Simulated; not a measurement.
# Timings for SiNH3F4: PBE, CCSD(T) and more

SiNH3F4 has 9 atoms, and is taken here as neutral and with spin multiplicity 1. A run at the CCSD(T)/def2-TZVPP level (239 basis functions) took 2.2 min, on 8 threads of an Arm Neoverse V2. Every run below took under five minutes.

Neighbour distances: Si–F 1.57 Å, Si–N 1.70 Å, F–H 0.94 Å, N–H 1.01 Å. No bond of normal length joins SiNH2F3 and HF, which come within 1.78 Å. The geometry need not be a minimum. Single points, computed with an electronic-structure code. Hardware for each run: 8 threads of an Arm Neoverse V2.

| Method | Basis | Energy (hartree) | Correlation energy (hartree) | HOMO–LUMO gap (eV) | Wall time | Notes |
| --- | --- | --- | --- | --- | --- | --- |
| LDA | def2-TZVPP (239 functions) | −741.75764 | – | – | 0.75 s |  |
| PBE-D4 | def2-TZVPP (239 functions) | −745.31112 | – | – | 1.1 s |  |
| B97M-V | def2-TZVPP (239 functions) | −745.67483 | – | – | 4.1 s |  |
| r²SCAN-D4 | def2-TZVPP (239 functions) | −745.69051 | – | – | 2.2 s |  |
| HF | STO-3G (37 functions) | −733.29138 | – | – | 0.10 s |  |
| B3LYP-D4 | def2-TZVPP (239 functions) | −745.93685 | – | – | 1.5 s |  |
| PBE0-D4 | def2-TZVPP (239 functions) | −745.34258 | – | 9.71 | 1.6 s |  |
| ωB97M-V | def2-TZVPP (239 functions) | −745.77287 | – | – | 4.3 s |  |
| PBE-QIDH | def2-TZVPP (239 functions) | −745.21139 | – | – | 3.0 s | 10 frozen orbitals |
| MP2 | def2-QZVPP (445 functions) | −744.87832 | −1.47152 | – | 11 s | 10 frozen orbitals |
| RPA@PBE | def2-TZVPP (239 functions) | −745.32354 | −2.02198 | – | 3.1 s | 10 frozen orbitals |
| CCSD(T) | def2-TZVPP (239 functions) | −744.77153 | −1.39678 | – | 2.2 min | 10 frozen orbitals |

On like hardware and at like settings, PBE-QIDH/def2-TZVPP took about 2.8 times as long as PBE-D4/def2-TZVPP, RPA@PBE/def2-TZVPP about 2.9 times and CCSD(T)/def2-TZVPP about 120 times. No ratio to PBE-D4/def2-TZVPP is drawn for MP2/def2-QZVPP, since the runs differ in settings.

The CCSD(T)/def2-TZVPP run was launched with `dft run in.yaml --threads 8 --pin off --events-out ev --progress --plain --max-ram 19148MiB`.

Each time is the wall time of a single run on a host shared with other jobs, which makes it rough. The program was a development build of December 2026, and later builds may differ in speed. Unless noted, its times include a search for a lower state from other starts. Results belong to these settings; their convergence is not shown here.
